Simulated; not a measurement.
The cost of calculations on CH5GaO2Si

CH5GaO2Si has 10 atoms, and is taken here as neutral and with spin multiplicity 1. A run at the CCSD(T)/def2-TZVPP level (253 basis functions) needed 3.2 min, on 4 threads of an Arm Neoverse V2. Every run below took under five minutes.

Neighbour distances include: Ga–Si 2.55 Å, Ga–O 1.77 to 1.85 Å, Ga–C 1.97 Å, Si–O 1.66 Å. Single points, computed with an electronic-structure code. Each one ran with 4 threads of an Arm Neoverse V2.

Method      Basis                       Energy (hartree)  Correlation energy (hartree)  HOMO–LUMO gap (eV)  Dipole (D)  Wall time  Notes
LDA         def2-TZVPP (253 functions)  −2400.46022       –                             5.15                –           1.2 s
BLYP-D4     def2-TZVPP (253 functions)  −2406.13476       –                             5.16                –           2.0 s
B97M-V      def2-TZVPP (253 functions)  −2405.60830       –                             5.72                –           9.5 s
r²SCAN-D4   def2-TZVPP (253 functions)  −2405.96818       –                             5.89                1.15        5.0 s      also forces
HSE06-D4    def2-TZVPP (253 functions)  −2405.50214       –                             6.74                –           3.2 s
PBE0-D4     def2-TZVPP (253 functions)  −2405.51852       –                             7.51                –           3.1 s
r²SCANh-D4  def2-TZVPP (253 functions)  −2405.94404       –                             6.72                –           5.5 s
B2PLYP      def2-TZVPP (253 functions)  −2405.48328       –                             –                   –           6.0 s      17 frozen orbitals
MP2         def2-QZVPP (480 functions)  −2404.23507       −1.30232                      –                   –           23 s       17 frozen orbitals
RPA@PBE     def2-TZVPP (253 functions)  −2404.35475       −1.56534                      –                   –           6.5 s      17 frozen orbitals
CCSD(T)     def2-TZVPP (253 functions)  −2403.92721       −1.05296                      –                   –           3.2 min    17 frozen orbitals

On like hardware and at like settings, B2PLYP/def2-TZVPP took about 4.8 times as long as LDA/def2-TZVPP, RPA@PBE/def2-TZVPP about 5.2 times and CCSD(T)/def2-TZVPP about 150 times. No ratio to LDA/def2-TZVPP is drawn for r²SCAN-D4/def2-TZVPP or MP2/def2-QZVPP, since the runs differ in settings.

The CCSD(T)/def2-TZVPP run was launched with:
    dft run in.yaml --threads 4 --pin off --events-out ev --progress --plain --max-ram 10444MiB

Each time is the wall time of a single run on a host shared with other jobs, which makes it rough. The times of the program are those of a development build of December 2026. Unless noted, its times include a search for a lower state from other starts. Results belong to these settings; their convergence is not shown here.
